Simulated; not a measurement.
# What PBE0 and CCSD(T) cost for CH5AlBCaCl

CH5AlBCaCl has 10 atoms, and is taken here as neutral and with spin multiplicity 1. A run at the CCSD(T)/def2-SVP level (113 basis functions) needed 13 s, on 2 threads of an Arm Neoverse V1. Every run below took under a minute.

Neighbour distances include: Ca–Cl 2.64 Å, Ca–Al 2.71 Å, Al–Cl 2.40 Å, Ca–C 2.39 Å. Single points, computed with an electronic-structure code. Each one ran with 2 threads of an Arm Neoverse V1.
- PBE0 (def2-TZVPD, 244 functions; also forces): 17 s; energy −1445.79138 hartree, HOMO–LUMO gap 4.32 eV, dipole 6.85 D
- MP2 (def2-TZVPP, 252 functions; 17 frozen orbitals): 11 s; energy −1444.54889 hartree, correlation energy −0.77926 hartree
- CCSD(T) (def2-SVP, 113 functions; 17 frozen orbitals): 13 s; energy −1444.01914 hartree, correlation energy −0.64451 hartree

No ratio to PBE0/def2-TZVPD is drawn for MP2/def2-TZVPP or CCSD(T)/def2-SVP, since the runs differ in settings.

The CCSD(T)/def2-SVP run was launched with `dft run input.yaml --threads 2 --pin off --max-ram 4350MiB --events-out events.jsonl --progress --plain --runs-dir runs`.

Each time is the wall time of a single run on a shared host, where other jobs can slow it. The program was a development build of December 2026, and later builds may differ in speed. Unless noted, its times include a search for a lower state from other starts. Results belong to these settings; their convergence is not shown here.
